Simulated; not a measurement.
# What PBE and CCSD(T) cost for CH3ClLi

CH3ClLi has 6 atoms, and is taken here with a charge of +1 and with spin multiplicity 1. A run at the CCSD(T)/def2-TZVPPD level (161 basis functions) needed 9.5 s, on 2 threads of an Intel Xeon Platinum 8488C (Sapphire Rapids). Every run below took under ten seconds.

Neighbour distances: C–Cl 1.81 Å, Li–Cl 2.26 Å, C–H 1.09 Å. Single points, run with an electronic-structure code. Each one ran with 2 threads of an Intel Xeon Platinum 8488C (Sapphire Rapids).

| Method | Basis | Energy (hartree) | Correlation energy (hartree) | HOMO–LUMO gap (eV) | Wall time | Notes |
| --- | --- | --- | --- | --- | --- | --- |
| PBE-D4 | def2-TZVPPD (161 functions) | −507.18954 | – | – | 1.1 s |  |
| revPBE-D4 | def2-TZVPPD (161 functions) | −507.37073 | – | – | 1.1 s |  |
| B97M-V | def2-TZVPPD (161 functions) | −507.36542 | – | – | 3.9 s |  |
| r²SCAN-D4 | def2-TZVPPD (161 functions) | −507.39870 | – | – | 1.9 s |  |
| HF | STO-3G (22 functions) | −500.92709 | – | – | 0.10 s |  |
| B3LYP-D4 | def2-TZVPPD (161 functions) | −507.48844 | – | – | 1.5 s |  |
| HSE06-D4 | def2-TZVPPD (161 functions) | −507.22819 | – | – | 1.6 s |  |
| PBE0-D4 | def2-TZVPPD (161 functions) | −507.23954 | – | 8.52 | 1.4 s |  |
| B2PLYP | def2-TZVPPD (161 functions) | −507.28519 | – | – | 2.6 s | 6 frozen orbitals |
| MP2 | def2-QZVPPD (276 functions) | −506.86352 | −0.43333 | – | 5.5 s | 6 frozen orbitals |
| CCSD(T) | def2-TZVPPD (161 functions) | −506.86997 | −0.45489 | – | 9.5 s | 6 frozen orbitals |

On like hardware and at like settings, PBE0-D4/def2-TZVPPD took about 1.4 times as long as PBE-D4/def2-TZVPPD, B2PLYP/def2-TZVPPD about 2.4 times and CCSD(T)/def2-TZVPPD about 9.1 times. No ratio to PBE-D4/def2-TZVPPD is drawn for MP2/def2-QZVPPD, since the runs differ in settings.

The CCSD(T)/def2-TZVPPD run was launched with `dft run in.yaml --threads 2 --pin off --events-out ev --progress --plain --max-ram 5222MiB`.

Each time is the wall time of a single run on a host shared with other jobs, which makes it rough. The program was a development build of December 2026, and later builds may differ in speed. Unless noted, its times include a search for a lower state from other starts. Results belong to these settings; their convergence is not shown here.
